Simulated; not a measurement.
# Ta23SnO59 at 3 levels of theory: results, times and hardware

The system is a supercell of composition Ta23SnO59 with a charge of −1 per cell. A run at the HSE06 level (83 atoms, 1×1×1 k mesh) took 1.9 min, on 8 threads of an Intel Xeon Platinum 8488C (Sapphire Rapids), building on an earlier run.

Cell: 83 atoms, edges of 13.272, 13.272 and 10.709 Å, angles of 90°, 90° and 50.9°, 17.63 Å³ per atom. Single points with forces, run with an electronic-structure code. Settings: no spin polarisation. Hardware for each run: 8 threads of an Intel Xeon Platinum 8488C (Sapphire Rapids).

| Method | Basis | k mesh | Gap (eV) | Largest force (eV/Å) | Wall time | Notes |
| --- | --- | --- | --- | --- | --- | --- |
| PBEsol | PAW (an earlier set), 420 eV | 2×2×2 shifted | 2.24 | 0.088 | 46 s | started from an earlier run; also populations and analysis of states |
| r²SCAN | PAW (an earlier set), 500 eV | 1×1×1 | 2.47 | 0.208 | 12 s |  |
| HSE06 | PAW (an earlier set), 420 eV | 1×1×1 | 3.16 | 0.457 | 1.9 min | started from an earlier run; also populations and analysis of states |

No ratio to PBEsol is drawn for r²SCAN or HSE06, since the runs differ in settings.

The HSE06 run was launched with `dft run input.yaml --threads 8 --pin off --max-ram 19783MiB --backend cpu --events-out ev --progress --plain --runs-dir out`.

Each time is the wall time of a single run on a host shared with other jobs, which makes it rough. The times of the program are those of a development build of December 2026. Gaps lie between the cell's highest filled and lowest empty level on the k mesh. The results hold for the settings shown, and need not be converged.
